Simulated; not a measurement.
# The cost of calculations on Ga3SbN2

The system is a crystal of composition Ga3SbN2. A run at the HSE06 level (6 atoms, 6×6×6 k mesh) finished in 2.3 min, on 4 threads of an Arm Neoverse V1. Every run below took under five minutes.

Cell: 6 atoms, space group I-4m2, edges of 10.108 Å, angles of 162°, 162° and 25.5°, 16.36 Å³ per atom. Single points with forces and stress, computed with an electronic-structure code. Settings: no spin polarisation.
- PBE (plane waves to 420 eV with PAW; 8×8×8 mesh): 6.9 s on 4 threads of an Arm Neoverse V1; no gap, pressure 3.6 GPa, largest force 0.172 eV/Å
- r²SCAN (plane waves to 500 eV with PAW; 12×12×12 mesh; also bands on a path): 34 s on 4 threads of an Intel Xeon Platinum 8259CL (Cascade Lake); no gap, pressure 0.1 GPa, largest force 0.211 eV/Å
- HSE06 (plane waves to 420 eV with PAW; 6×6×6 mesh): 2.3 min on 4 threads of an Arm Neoverse V1; no gap, pressure 0.0 GPa, largest force 0.210 eV/Å

No ratio to PBE is drawn for r²SCAN or HSE06, since the runs differ in hardware or settings.

Starting cell: 6 atoms, space group I-4m2, edges of 10.181 Å, angles of 161.9°, 161.9° and 25.7°, 16.92 Å³ per atom. Relaxation of cell and atoms, run with an electronic-structure code. Settings: plane waves to 500 eV with PAW; a 10×10×10 k mesh; no spin polarisation. r²SCAN took 84 s on 4 threads of an Intel Xeon Platinum 8259CL (Cascade Lake). Result: relaxed volume 16.36 Å³/atom, no gap.

The HSE06 run was launched with `dft run input.yaml --threads 4 --pin off --max-ram 4608MiB --backend cpu --events-out ev --progress --plain --runs-dir out`.

Times are wall-clock times, each measured once on a host shared with other jobs, which makes it rough. The program was a development build of December 2026, and later builds may differ in speed. The 6×6×6 mesh is coarse, and a denser one would cost more. Results belong to these settings; their convergence is not shown here.
